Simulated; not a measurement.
# HgIn2S4: results and run times by method

The system is a crystal of composition HgIn2S4. A relaxation of the atoms at the r²SCAN level (14 atoms, 4×4×4 k mesh) finished in 2.5 min, on 2 threads of an Arm Neoverse V1, building on an earlier run.

Starting cell: 14 atoms, space group Fd-3m, edges of 7.642 Å, angles of 60°, 22.55 Å³ per atom. Relaxation of the atoms, run with an electronic-structure code. Further output: DOS, Bader charges, populations and fields on a grid. Settings: plane waves to 500 eV with PAW; a 4×4×4 k mesh; no spin polarisation; started from an earlier run. r²SCAN took 2.5 min on 2 threads of an Arm Neoverse V1. Result: gap 1.14 eV.

Starting cell: 14 atoms, space group Fd-3m, edges of 7.744 Å, angles of 60°, 23.46 Å³ per atom. Relaxation of cell and atoms, computed with an electronic-structure code. Settings: plane waves to 420 eV with PAW; a 6×6×6 k mesh; no spin polarisation. PBE-D3(BJ) took 1.9 min on 1 thread of an Arm Neoverse V2. Result: relaxed volume 23.27 Å³/atom, gap 0.51 eV.

The r²SCAN run was launched with `dft run input.yaml --threads 2 --pin off --max-ram 3584MiB --backend cpu --events-out ev --progress --plain --runs-dir out`.

Each time is the wall time of a single run on a shared host, where other jobs can slow it. The program was a development build of December 2026, and later builds may differ in speed. Gaps are read on the k mesh, which can miss the band edges. Results belong to these settings; their convergence is not shown here.
